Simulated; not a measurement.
# What HF and r²SCAN cost for C2H6FO2

C2H6FO2 (SMILES C[OH+]C(O)F) has 11 atoms, and is taken here with a charge of +1 and with spin multiplicity 1. A run at the r²SCAN-D4/def2-SVP level (100 basis functions) finished in 1.4 s, on 2 threads of an Arm Neoverse V2. Every run below took under ten seconds.

Neighbour distances: C–F 1.35 Å, C–O 1.33 to 1.46 Å, O–H 0.97 to 0.99 Å, C–H 1.09 to 1.10 Å. Single points, computed with an electronic-structure code. Each one ran with 2 threads of an Arm Neoverse V2.

| Method | Basis | Energy (hartree) | Wall time | Notes |
| --- | --- | --- | --- | --- |
| r²SCAN-D4 | def2-SVP (100 functions) | −329.38680 | 1.4 s | no search from other starts |
| HF | STO-3G (31 functions) | −323.81340 | 0.12 s |  |

No ratio is drawn from the two times, since the runs differ in settings.

The r²SCAN-D4/def2-SVP run was launched with `dft run input.yaml --threads 2 --pin off --max-ram 4350MiB --events-out events.jsonl --progress --plain --runs-dir runs`.

Each time is the wall time of a single run on a host shared with other jobs, which makes it rough. The times of the program are those of a development build of December 2026. Unless noted, its times include a search for a lower state from other starts. The results hold for the settings shown, and need not be converged.
